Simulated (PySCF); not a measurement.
# C6H5F3O at 2 levels of theory: results, times and hardware

C6H5F3O (SMILES CC=C=CC(=O)C(F)(F)F) has 15 atoms, and is taken here as neutral and with spin multiplicity 1. A TDDFT calculation at the PBE0/def2-SVPD level (252 basis functions) took 95 s in PySCF, on 1 thread of an Arm Neoverse N1.

Neighbour distances: C–F 1.33 to 1.35 Å, C–O 1.20 Å, C–C 1.29 to 1.56 Å, C–H 1.08 to 1.09 Å. TDDFT calculations with polarisability, run with PySCF 2.14.0 (with in-house routines). Settings: def2-SVPD (252 functions); density fitting. Each one ran with 1 thread of an Arm Neoverse N1.

| Method | Lowest singlet excitation (eV) | HOMO–LUMO gap (eV) | Wall time | Notes |
| --- | --- | --- | --- | --- |
| HCTH407 | 3.40 | 3.25 | 96 s | 6 singlets and 2 triplets |
| PBE0 | 3.78 | 5.63 | 95 s | 6 singlets and 2 triplets; also fields on a grid |

No cost ratio is given, since the runs differ in settings.

Times are wall-clock times, each measured once on a host shared with other jobs, which makes it rough. The results hold for the settings shown, and need not be converged.
